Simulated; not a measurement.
# The cost of calculations on C4H12GeO

C4H12GeO has 18 atoms, and is taken here as neutral and with spin multiplicity 1. A run at the CCSD(T)/def2-SVP level (162 basis functions) needed 63 s, on 4 threads of an Arm Neoverse V1, building on an earlier run.

Neighbour distances include: Ge–O 1.81 Å, Ge–C 1.95 to 1.97 Å, C–O 1.42 Å, C–C 1.52 Å. Single points, computed with an electronic-structure code. Settings: no search from other starts. Hardware for each run: 4 threads of an Arm Neoverse V1.

| Method | Basis | Energy (hartree) | Correlation energy (hartree) | HOMO–LUMO gap (eV) | Dipole (D) | Wall time | Notes |
| --- | --- | --- | --- | --- | --- | --- | --- |
| PBE-D4 | def2-TZVP (275 functions) | −2311.37633 | – | 6.05 | 1.20 | 4.1 s | started from an earlier run; also forces |
| r²SCAN-D4 | def2-TZVP (275 functions) | −2311.84873 | – | 6.77 | – | 7.0 s | started from an earlier run |
| HF | STO-3G (55 functions) | −2282.26618 | – | 19.82 | – | 0.30 s |  |
| BHLYP-D4 | def2-TZVP (275 functions) | −2311.84404 | – | 10.45 | – | 6.5 s | started from an earlier run |
| CAM-B3LYP-D4 | def2-TZVP (275 functions) | −2312.00568 | – | 10.59 | – | 6.5 s | started from an earlier run |
| PBE0-D4 | def2-TZVP (275 functions) | −2311.46113 | – | 8.39 | – | 7.0 s | started from an earlier run |
| B2PLYP | def2-TZVP (275 functions) | −2311.40926 | – | – | – | 10 s | 14 frozen orbitals; started from an earlier run |
| MP2 | def2-TZVP (275 functions) | −2309.98242 | −1.17740 | – | – | 6.5 s | 14 frozen orbitals; started from an earlier run |
| CCSD(T) | def2-SVP (162 functions) | −2309.37318 | −1.09610 | – | – | 63 s | 14 frozen orbitals; started from an earlier run |

No ratio to PBE-D4/def2-TZVP is drawn for the higher levels, since the runs differ in settings.

The CCSD(T)/def2-SVP run was launched with `dft run in.yaml --threads 4 --pin off --events-out ev --progress --plain --max-ram 4787MiB`.

Each time is the wall time of a single run on a shared host, where other jobs can slow it. The times of the program are those of a development build of December 2026. The results hold for the settings shown, and need not be converged.
